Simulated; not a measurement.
# What LDA and CCSD(T) cost for C2H4BClS

C2H4BClS (SMILES C=C(Cl)BS) has 9 atoms, and is taken here as neutral and with spin multiplicity 1. A run at the CCSD(T)/def2-TZVPP level (233 basis functions) needed 1.7 min, on 4 threads of an Arm Neoverse V1. Every run below took under five minutes.

Neighbour distances include: C–Cl 1.74 Å, B–S 1.77 Å, C–C 1.33 Å, B–C 1.55 Å. Single points, run with an electronic-structure code. Each run used 4 threads of an Arm Neoverse V1.

| Method | Basis | Energy (hartree) | Correlation energy (hartree) | HOMO–LUMO gap (eV) | Dipole (D) | Wall time | Notes |
| --- | --- | --- | --- | --- | --- | --- | --- |
| LDA | def2-TZVPP (233 functions) | −958.06209 | – | 3.68 | – | 1.2 s |  |
| BLYP-D4 | def2-TZVPP (233 functions) | −961.89909 | – | 3.74 | – | 2.2 s |  |
| B97M-V | def2-TZVPP (233 functions) | −961.73042 | – | 4.24 | – | 9.0 s |  |
| r²SCAN-D4 | def2-TZVPP (233 functions) | −961.81411 | – | 4.13 | 1.14 | 4.9 s | also forces |
| HSE06-D4 | def2-TZVPP (233 functions) | −961.49654 | – | 4.96 | – | 3.3 s |  |
| PBE0-D4 | def2-TZVPP (233 functions) | −961.51846 | – | 5.74 | – | 3.1 s |  |
| r²SCAN0-D4 | def2-TZVPP (233 functions) | −961.79590 | – | 5.98 | – | 5.5 s |  |
| B2PLYP | def2-TZVPP (233 functions) | −961.57954 | – | – | – | 6.0 s | 13 frozen orbitals |
| MP2 | def2-QZVPP (431 functions) | −960.72631 | −0.84731 | – | – | 22 s | 13 frozen orbitals |
| RPA@PBE | def2-TZVPP (233 functions) | −961.11135 | −1.31792 | – | – | 4.7 s | 13 frozen orbitals |
| CCSD(T) | def2-TZVPP (233 functions) | −960.72972 | −0.87889 | – | – | 1.7 min | 13 frozen orbitals |

At the same numerical settings on the same kind of machine, B2PLYP/def2-TZVPP took about 4.8 times as long as LDA/def2-TZVPP, RPA@PBE/def2-TZVPP about 3.7 times and CCSD(T)/def2-TZVPP about 82 times. No ratio to LDA/def2-TZVPP is drawn for r²SCAN-D4/def2-TZVPP or MP2/def2-QZVPP, since the runs differ in settings.

The CCSD(T)/def2-TZVPP run was launched with `dft run in.yaml --threads 4 --pin off --events-out ev --progress --plain --max-ram 10444MiB`.

Each time is the wall time of a single run on a shared host, where other jobs can slow it. The times of the program are those of a development build of December 2026. Unless noted, its times include a search for a lower state from other starts. The results hold for the settings shown, and need not be converged.
